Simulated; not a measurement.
# CH5BOSi at 2 levels of theory: results, times and hardware

CH5BOSi has 9 atoms, and is taken here as neutral and with spin multiplicity 1. A geometry optimisation at the PBE0-D4/def2-TZVP level (160 basis functions) took 82 s, on 2 threads of an Arm Neoverse V2. Every run below took under five minutes.

Neighbour distances at the start include: Si–C 1.76 Å, B–O 1.24 Å, B–C 1.99 Å, Si–H 1.49 to 1.50 Å. Geometry optimisation, run with an electronic-structure code. Settings: def2-TZVP (160 functions). PBE0-D4 took 82 s on 2 threads of an Arm Neoverse V2. Result: energy −430.52506 hartree, dipole 1.65 D.

Neighbour distances at the start include: Si–C 1.54 Å, B–O 1.50 Å, B–C 1.86 Å, Si–H 1.42 Å. Geometry optimisation, run with an electronic-structure code. Settings: def2-SVP (85 functions). PBE-D4 took 21 s on 2 threads of an Arm Neoverse V2. Result: energy −430.12151 hartree, dipole 4.63 D.

The PBE0-D4/def2-TZVP run was launched with `dft run in.yaml --threads 2 --pin off --events-out ev --progress --plain --max-ram 4352MiB`.

Each time is the wall time of a single run on a host shared with other jobs, which makes it rough. The program was a development build of December 2026, and later builds may differ in speed. Unless noted, its times include a search for a lower state from other starts. The results hold for the settings shown, and need not be converged.
